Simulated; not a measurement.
# What r²SCAN and CCSD(T) cost for In2SiH4Cl

In2SiH4Cl has 8 atoms, and is taken here with a charge of +1 and with spin multiplicity 1. A run at the CCSD(T)/def2-SVP level (108 basis functions) needed 9.3 s, on 2 threads of an Intel Xeon Platinum 8488C (Sapphire Rapids). Every run below took under a minute.

Neighbour distances: In–Cl 2.62 to 2.71 Å, In–Si 2.61 Å, In–H 1.73 Å, Si–H 1.49 Å. Single points, computed with an electronic-structure code. Settings: core potential. Each one ran with 2 threads of an Intel Xeon Platinum 8488C (Sapphire Rapids).
- PBE0 (def2-TZVPD, 237 functions; also forces): 9.9 s; energy −1131.97141 hartree, HOMO–LUMO gap 5.60 eV
- MP2 (def2-TZVPP, 240 functions; 18 frozen orbitals): 6.3 s; energy −1129.94818 hartree, correlation energy −0.85077 hartree
- CCSD(T) (def2-SVP, 108 functions; 18 frozen orbitals): 9.3 s; energy −1129.27005 hartree, correlation energy −0.43883 hartree

No ratio to PBE0/def2-TZVPD is drawn for MP2/def2-TZVPP or CCSD(T)/def2-SVP, since the runs differ in settings.

Another geometry was used too. Neighbour distances: In–Cl 2.55 to 2.57 Å, In–Si 2.66 Å, In–H 1.81 Å, Si–H 1.47 Å. Single point, run with an electronic-structure code. Settings: def2-SVP (108 functions); no search from other starts; core potential. r²SCAN-D4 took 1.7 s on 2 threads of an Intel Xeon Platinum 8488C (Sapphire Rapids). Result: energy −1132.05546 hartree, HOMO–LUMO gap 4.33 eV.

The CCSD(T)/def2-SVP run was launched with `dft run input.yaml --threads 2 --pin off --max-ram 4350MiB --events-out events.jsonl --progress --plain --runs-dir runs`.

Each time is the wall time of a single run on a host shared with other jobs, which makes it rough. The program was a development build of December 2026, and later builds may differ in speed. Unless noted, its times include a search for a lower state from other starts. Results belong to these settings; their convergence is not shown here.
